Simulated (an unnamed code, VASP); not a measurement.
# How long does r²SCAN take for Sc5S5?

The system is a slab of composition Sc5S5. A run at the r²SCAN level (10 atoms, 6×6×1 shifted k mesh) finished in 39 min in VASP, with 1 MPI rank on an AMD EPYC (Zen 5).

Cell: 10 atoms, edges of 3.616, 3.611 and 30.575 Å, angles of 90°, 90° and 60.2°. Single point with forces and stress, computed with VASP 6.6.1. Settings: plane waves to 440 eV with PAW (S, Sc_sv); a 6×6×1 shifted k mesh; no spin polarisation. r²SCAN took 39 min with 1 MPI rank on an AMD EPYC (Zen 5). Result: no gap, largest force 2.767 eV/Å.

The forces show that the atoms are well away from equilibrium. The time of r²SCAN includes a first step with PBE, which took 10 min.

Another structure of this composition, at the start: 10 atoms, edges of 3.690, 3.690 and 25.436 Å, angles of 90°. Relaxation of the atoms, computed with the unnamed code. Settings: plane waves to 420 eV with PAW; a 9×9×1 k mesh; no spin polarisation; PBE. Result: no gap.

Each step of the r²SCAN run was launched with `mpirun -np 1 vasp_std > vasp.out`.

Each time is the wall time of a single run on a host shared with other jobs, which makes it rough. The unnamed code was a development build of December 2026. Results belong to these settings; their convergence is not shown here.
